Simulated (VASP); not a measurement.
# Timings for Zr3MnTe4: PBE and r²SCAN

The system is a crystal of composition Zr3MnTe4. A run at the r²SCAN level (8 atoms, 8×8×4 k mesh) needed 47 min in VASP, with 1 MPI rank on an Intel Xeon.

Cell: 8 atoms, space group P4/mmm, edges of 3.583, 3.583 and 14.143 Å, angles of 90°, 22.69 Å³ per atom. Single points with forces, stress and populations, run with VASP 6.6.1. Settings: an 8×8×4 k mesh; spin-polarised.
- PBE (plane waves to 500 eV with PAW (Mn_pv, Te, Zr_sv)): 16 min with 1 MPI rank on an AMD EPYC (Zen 5); no gap, pressure 0.0 GPa, largest force 0.006 eV/Å, net moment 4.42 μB
- r²SCAN (plane waves to 550 eV with PAW (Mn_pv, Te, Zr_sv)): 47 min with 1 MPI rank on an Intel Xeon; no gap, pressure 0.8 GPa, largest force 0.181 eV/Å, net moment 4.89 μB

No ratio is drawn from the two times, since the runs differ in hardware and settings. The time of r²SCAN includes a first step with PBE, which took 13 min.

Each step of the r²SCAN run was launched with `mpirun -np 1 vasp_std > vasp.out`.

Times are wall-clock times, each measured once on a shared host, where other jobs can slow it. Results belong to these settings; their convergence is not shown here.
